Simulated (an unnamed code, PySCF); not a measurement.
# C2H3ClF2 at 2 levels of theory: results, times and hardware

C2H3ClF2 has 8 atoms, and is taken here with a charge of −1 and with spin multiplicity 2. A run at the PBE0/def2-TZVPD level (227 basis functions) took 70 s in the unnamed code, on 1 thread of an AMD EPYC (Zen 3).

Neighbour distances: C–Cl 1.79 Å, C–F 1.34 Å, C–C 1.50 Å, C–H 1.10 Å. Single point, run with PySCF 2.14.0 (with in-house routines). Settings: ma-def2-TZVP (199 functions); unrestricted; density fitting; ωB97X-D3(BJ). Result: energy −738.06659 hartree.

The highest filled level lies above zero in at least one run, where the extra charge is then held only by the finite basis.

Another geometry was used too. Neighbour distances: C–Cl 1.83 Å, C–F 1.36 Å, C–C 1.52 Å, C–H 1.10 to 1.11 Å. Single point, run with the unnamed code. Settings: def2-TZVPD (227 functions); unrestricted; no search from other starts. PBE0 took 70 s on 1 thread of an AMD EPYC (Zen 3). Result: energy −737.57626 hartree.

The PBE0/def2-TZVPD run was launched with `dft run input.yaml --threads 1 --pin off --max-ram 2610MiB --events-out events.jsonl --progress --plain --runs-dir runs`.

Each time is the wall time of a single run on a shared host, where other jobs can slow it. The unnamed code was a development build of December 2026, and later builds may differ in speed. Results belong to these settings; their convergence is not shown here.
